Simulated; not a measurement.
The cost of calculations on C4H5N3Si

C4H5N3Si (SMILES N#Cc1cnc([SiH3])[nH]1) has 13 atoms, and is taken here as neutral and with spin multiplicity 1. A run at the CCSD(T)/def2-SVP level (141 basis functions) took 23 s, on 2 threads of an Intel Xeon 6975P-C (Granite Rapids). Every run below took under a minute.

Neighbour distances include: Si–C 1.88 Å, C–N 1.17 to 1.38 Å, C–C 1.40 to 1.41 Å, Si–H 1.49 Å. Single points, run with an electronic-structure code. Each run used 2 threads of an Intel Xeon 6975P-C (Granite Rapids).

Method   Basis                       Energy (hartree)  Correlation energy (hartree)  Wall time  Notes
MP2      def2-TZVPP (329 functions)  −608.09896        −1.32922                      17 s       12 frozen orbitals
CCSD(T)  def2-SVP (141 functions)    −607.48396        −1.17617                      23 s       12 frozen orbitals

No ratio is drawn from the two times, since the runs differ in settings.

Another geometry was used too. Neighbour distances include: Si–C 1.88 Å, C–N 1.15 to 1.37 Å, C–C 1.38 to 1.40 Å, Si–H 1.46 to 1.47 Å. Single point, run with an electronic-structure code. Settings: def2-SVP (141 functions); no search from other starts. r²SCAN-D4 took 3.3 s on 2 threads of an Intel Xeon 6975P-C (Granite Rapids). Result: energy −608.62510 hartree, HOMO–LUMO gap 4.55 eV.

The CCSD(T)/def2-SVP run was launched with:
    dft run input.yaml --threads 2 --pin off --max-ram 5220MiB --events-out events.jsonl --progress --plain --runs-dir runs

Each time is the wall time of a single run on a shared host, where other jobs can slow it. The times of the program are those of a development build of December 2026. Unless noted, its times include a search for a lower state from other starts. Results belong to these settings; their convergence is not shown here.
